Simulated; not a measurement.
How long does r²SCAN take for CH2OSSb?

CH2OSSb (SMILES O[CH]1[S+]=[Sb]1) has 6 atoms, and is taken here with a charge of +1 and with spin multiplicity 1. A run at the r²SCAN-D4/def2-SVP level (82 basis functions) finished in 2.0 s, on 2 threads of an Intel Xeon at 2.5 GHz (Skylake/Cascade Lake). Every run below took under ten seconds.

Neighbour distances include: Sb–S 2.37 Å, C–Sb 2.38 Å, C–S 1.78 Å, C–O 1.31 Å. Single points, run with an electronic-structure code. Each one ran with 2 threads of an Intel Xeon at 2.5 GHz (Skylake/Cascade Lake).

Method     Basis                    Energy (hartree)  HOMO–LUMO gap (eV)  Wall time  Notes
r²SCAN-D4  def2-SVP (82 functions)  −752.46535        0.87                2.0 s      no search from other starts; core potential
HF         STO-3G (48 functions)    −6756.71966       –                   0.83 s

No cost ratio is given, since the runs differ in settings.

The r²SCAN-D4/def2-SVP run was launched with:
    dft run input.yaml --threads 2 --pin off --max-ram 4350MiB --events-out events.jsonl --progress --plain --runs-dir runs

Each time is the wall time of a single run on a shared host, where other jobs can slow it. The program was a development build of December 2026, and later builds may differ in speed. Unless noted, its times include a search for a lower state from other starts. The results hold for the settings shown, and need not be converged.
